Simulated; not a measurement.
Timings for CH6FSi2: HF and r²SCAN

CH6FSi2 (SMILES C[SiH2][SiH+]F) has 10 atoms, and is taken here with a charge of +1 and with spin multiplicity 1. A run at the r²SCAN-D4/def2-SVP level (94 basis functions) finished in 1.6 s, on 2 threads of an Arm Neoverse V2. Every run below took under ten seconds.

Neighbour distances include: Si–Si 2.41 Å, Si–F 1.59 Å, Si–C 1.90 Å, Si–H 1.46 to 1.47 Å. Single points, computed with an electronic-structure code. Each one ran with 2 threads of an Arm Neoverse V2.

Method     Basis                    Energy (hartree)  Wall time  Notes
r²SCAN-D4  def2-SVP (94 functions)  −719.86111        1.6 s      no search from other starts
HF         STO-3G (34 functions)    −709.98051        0.12 s

No ratio is drawn from the two times, since the runs differ in settings.

The r²SCAN-D4/def2-SVP run was launched with:
    dft run input.yaml --threads 2 --pin off --max-ram 4350MiB --events-out events.jsonl --progress --plain --runs-dir runs

Each time is the wall time of a single run on a shared host, where other jobs can slow it. The times of the program are those of a development build of December 2026. Unless noted, its times include a search for a lower state from other starts. The results hold for the settings shown, and need not be converged.
